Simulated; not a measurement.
# CH3CuN: results and run times by method

CH3CuN has 6 atoms, and is taken here with a charge of −1 and with spin multiplicity 1. A run at the r²SCAN-D4/def2-SVPD level (98 basis functions) finished in 10 s, on 1 thread of an AMD EPYC (Zen 3).

Neighbour distances: Cu–C 2.10 Å, C–N 1.20 Å, Cu–H 1.55 Å, N–H 1.01 Å. Single points, run with an electronic-structure code. Hardware for each run: 1 thread of an AMD EPYC (Zen 3).
- r²SCAN-D4 (def2-SVPD, 98 functions; no search from other starts): 10 s; energy −1734.77295 hartree
- HF (STO-3G, 31 functions): 6.3 s; energy −1712.92935 hartree

No ratio is drawn from the two times, since the runs differ in settings. A busy host probably lengthened the run of HF/STO-3G.

The r²SCAN-D4/def2-SVPD run was launched with `dft run input.yaml --threads 1 --pin off --max-ram 2610MiB --events-out events.jsonl --progress --plain --runs-dir runs`.

Each time is the wall time of a single run on a shared host, where other jobs can slow it. The program was a development build of December 2026, and later builds may differ in speed. Unless noted, its times include a search for a lower state from other starts. The results hold for the settings shown, and need not be converged.
